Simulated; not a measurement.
# C6H5NSe: results and run times by method

C6H5NSe (SMILES N#CC1=C[Se]C=CC1) has 13 atoms, and is taken here as neutral and with spin multiplicity 1. A run at the CCSD(T)/def2-SVP level (155 basis functions) took 62 s, on 4 threads of an Arm Neoverse V1.

Neighbour distances: C–Se 1.89 to 1.91 Å, C–N 1.18 Å, C–C 1.35 to 1.52 Å, C–H 1.10 to 1.12 Å. Single points, computed with an electronic-structure code. Hardware for each run: 4 threads of an Arm Neoverse V1.
- MP2 (def2-TZVPP, 335 functions; 16 frozen orbitals): 15 s; energy −2685.86238 hartree, correlation energy −1.40792 hartree
- CCSD(T) (def2-SVP, 155 functions; 16 frozen orbitals): 62 s; energy −2685.10158 hartree, correlation energy −1.26342 hartree

No cost ratio is given, since the runs differ in settings.

Another geometry was used too. Neighbour distances: C–Se 1.88 to 1.90 Å, C–N 1.15 Å, C–C 1.32 to 1.51 Å, C–H 1.08 to 1.10 Å. Single point, computed with an electronic-structure code. Settings: def2-SVP (155 functions); no search from other starts. r²SCAN-D4 took 3.3 s on 4 threads of an Arm Neoverse V1. Result: energy −2687.21846 hartree.

The CCSD(T)/def2-SVP run was launched with `dft run input.yaml --threads 4 --pin off --max-ram 7830MiB --events-out events.jsonl --progress --plain --runs-dir runs`.

Times are wall-clock times, each measured once on a shared host, where other jobs can slow it. The program was a development build of December 2026, and later builds may differ in speed. Unless noted, its times include a search for a lower state from other starts. The results hold for the settings shown, and need not be converged.
